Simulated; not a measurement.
SiNH4OCl: results and run times by method

SiNH4OCl has 8 atoms, and is taken here as neutral and with spin multiplicity 1. A run at the CCSD(T)/def2-TZVPP level (202 basis functions) took 52 s, on 4 threads of an Arm Neoverse V1. Every run below took under a minute.

Neighbour distances include: Si–Cl 2.08 Å, Si–O 1.52 Å, Si–N 1.95 Å, Si–H 1.48 Å. The geometry need not be a minimum. Single points, run with an electronic-structure code. Each one ran with 4 threads of an Arm Neoverse V1.

Method     Basis                       Energy (hartree)  Correlation energy (hartree)  HOMO–LUMO gap (eV)  Wall time  Notes
BLYP-D4    def2-TZVPP (202 functions)  −882.23619        –                             –                   1.6 s
PBE-D4     def2-TZVPP (202 functions)  −881.77997        –                             –                   1.4 s
B97M-V     def2-TZVPP (202 functions)  −882.03349        –                             –                   7.0 s
r²SCAN-D4  def2-TZVPP (202 functions)  −882.13884        –                             –                   3.3 s
HF         STO-3G (32 functions)       −870.06841        –                             –                   0.10 s
B3LYP-D4   def2-TZVPP (202 functions)  −882.30672        –                             –                   1.9 s
PBE0-D4    def2-TZVPP (202 functions)  −881.84468        –                             6.81                2.1 s
ωB97M-V    def2-TZVPP (202 functions)  −882.17136        –                             –                   6.5 s
B2PLYP     def2-TZVPP (202 functions)  −881.92019        –                             –                   3.7 s      12 frozen orbitals
MP2        def2-QZVPP (374 functions)  −881.12448        −0.84177                      –                   12 s       12 frozen orbitals
RPA@PBE    def2-TZVPP (202 functions)  −881.44524        −1.24579                      –                   5.5 s      12 frozen orbitals
CCSD(T)    def2-TZVPP (202 functions)  −881.09270        −0.83899                      –                   52 s       12 frozen orbitals

On like hardware and at like settings, B2PLYP/def2-TZVPP took about 2.6 times as long as PBE-D4/def2-TZVPP, RPA@PBE/def2-TZVPP about 3.9 times and CCSD(T)/def2-TZVPP about 37 times. No ratio to PBE-D4/def2-TZVPP is drawn for MP2/def2-QZVPP, since the runs differ in settings.

The CCSD(T)/def2-TZVPP run was launched with:
    dft run in.yaml --threads 4 --pin off --events-out ev --progress --plain --max-ram 9574MiB

Each time is the wall time of a single run on a shared host, where other jobs can slow it. The times of the program are those of a development build of December 2026. Unless noted, its times include a search for a lower state from other starts. Results belong to these settings; their convergence is not shown here.
